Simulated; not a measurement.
Timings for Sn13H18O: LDA, RPA@PBE and more

Sn13H18O has 32 atoms, and is taken here as neutral and with spin multiplicity 1. A run at the RPA@PBE/def2-SVP level (442 basis functions) finished in 17 s, on one NVIDIA H100 GPU and 2 threads of an AMD EPYC 7R13 (Zen 3), building on an earlier run.

Neighbour distances: Sn–Sn 2.72 to 3.25 Å, Sn–O 1.96 to 2.05 Å, Sn–H 1.72 to 2.00 Å. Single points, computed with an electronic-structure code. Each one ran with one NVIDIA H100 GPU and 2 threads of an AMD EPYC 7R13 (Zen 3).

Method     Basis                      Energy (hartree)  Correlation energy (hartree)  HOMO–LUMO gap (eV)  Dipole (D)  Wall time  Notes
LDA        def2-TZVP (789 functions)  −2867.24123       –                             1.70                –           8.5 s      no search from other starts; density fitting; core potential; started from an earlier run
BLYP-D4    def2-TZVP (789 functions)  −2871.57519       –                             1.71                –           10 s       no search from other starts; density fitting; core potential; started from an earlier run
B97M-V     def2-TZVP (789 functions)  −2872.18610       –                             1.86                –           15 s       no search from other starts; density fitting; core potential; started from an earlier run
r²SCAN-D4  def2-TZVP (789 functions)  −2873.24138       –                             1.92                2.86        13 s       no search from other starts; density fitting; core potential; started from an earlier run; also forces
HSE06      STO-3G (374 functions)     −77631.28579      –                             –                   5.95        26 s       also forces
PBE0-D4    def2-TZVP (789 functions)  −2872.25729       –                             2.93                –           15 s       no search from other starts; density fitting; core potential; started from an earlier run
MP2        def2-SVP (442 functions)   −2860.51320       −1.67708                      –                   –           13 s       53 frozen orbitals; no search from other starts; core potential; started from an earlier run
RPA@PBE    def2-SVP (442 functions)   −2861.50517       −2.92822                      –                   –           17 s       53 frozen orbitals; no search from other starts; core potential; started from an earlier run

No ratio to LDA/def2-TZVP is drawn for the higher levels, because of different settings or a start from an earlier run.

The RPA@PBE/def2-SVP run was launched with:
    dft run in.yaml --threads 2 --pin off --events-out ev --progress --plain --max-ram 32768MiB --backend cuda --devices 0, --max-vram 18GiB

Times are wall-clock times, each measured once on a shared host, where other jobs can slow it. Other jobs may have used the GPU too. The program was a development build of December 2026, and later builds may differ in speed. Unless noted, its times include a search for a lower state from other starts. The results hold for the settings shown, and need not be converged.
